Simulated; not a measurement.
# How long does r²SCAN take for CBF3Ga?

CBF3Ga has 6 atoms, and is taken here with a charge of +1 and with spin multiplicity 1. A run at the r²SCAN-D4/def2-SVP level (102 basis functions) needed 1.8 s, on 1 thread of an Intel Xeon 6975P-C (Granite Rapids). Every run below took under ten seconds.

Neighbour distances: Ga–C 2.46 Å, C–F 1.29 Å, B–F 1.28 to 1.37 Å, B–C 1.56 Å. Single points, computed with an electronic-structure code. Each one ran with 1 thread of an Intel Xeon 6975P-C (Granite Rapids).
- r²SCAN-D4 (def2-SVP, 102 functions; no search from other starts): 1.8 s; energy −2286.36897 hartree, HOMO–LUMO gap 1.33 eV
- HF (STO-3G, 43 functions): 1.4 s; energy −2256.55301 hartree

No ratio is drawn from the two times, since the runs differ in settings.

The r²SCAN-D4/def2-SVP run was launched with `dft run input.yaml --threads 1 --pin off --max-ram 2610MiB --events-out events.jsonl --progress --plain --runs-dir runs`.

Times are wall-clock times, each measured once on a shared host, where other jobs can slow it. The times of the program are those of a development build of December 2026. Unless noted, its times include a search for a lower state from other starts. Results belong to these settings; their convergence is not shown here.
